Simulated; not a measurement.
# C2H7Sn at 4 levels of theory: results, times and hardware

C2H7Sn (SMILES [CH3][SnH][CH3]) has 10 atoms, and is taken here as neutral and with spin multiplicity 2. A run at the CCSD(T)/def2-SVP level (89 basis functions) finished in 33 s, on 2 threads of an Intel Xeon at 2.5 GHz (Skylake/Cascade Lake). Every run below took under a minute.

Neighbour distances: Sn–C 2.20 Å, Sn–H 1.76 Å, C–H 1.11 Å. Single points, computed with an electronic-structure code. Settings: unrestricted; core potential. Hardware for each run: 2 threads of an Intel Xeon at 2.5 GHz (Skylake/Cascade Lake).
- PBE0 (def2-TZVPD, 193 functions; also forces): 16 s; energy −294.61364 hartree, dipole 0.70 D
- MP2 (def2-TZVPP, 210 functions; 6 frozen orbitals): 14 s; energy −293.83557 hartree, correlation energy −0.67952 hartree
- CCSD(T) (def2-SVP, 89 functions; 6 frozen orbitals): 33 s; energy −293.51713 hartree, correlation energy −0.45940 hartree

No ratio to PBE0/def2-TZVPD is drawn for MP2/def2-TZVPP or CCSD(T)/def2-SVP, since the runs differ in settings.

Another geometry was used too. Neighbour distances: Sn–C 2.27 Å, Sn–H 1.81 Å, C–H 1.08 Å. Single point, run with an electronic-structure code. Settings: def2-SVP (89 functions); unrestricted; no search from other starts; core potential. r²SCAN-D4 took 5.1 s on 2 threads of an Intel Xeon at 2.5 GHz (Skylake/Cascade Lake). Result: energy −294.63365 hartree.

The CCSD(T)/def2-SVP run was launched with `dft run input.yaml --threads 2 --pin off --max-ram 4350MiB --events-out events.jsonl --progress --plain --runs-dir runs`.

Each time is the wall time of a single run on a shared host, where other jobs can slow it. The program was a development build of December 2026, and later builds may differ in speed. Unless noted, its times include a search for a lower state from other starts. Results belong to these settings; their convergence is not shown here.
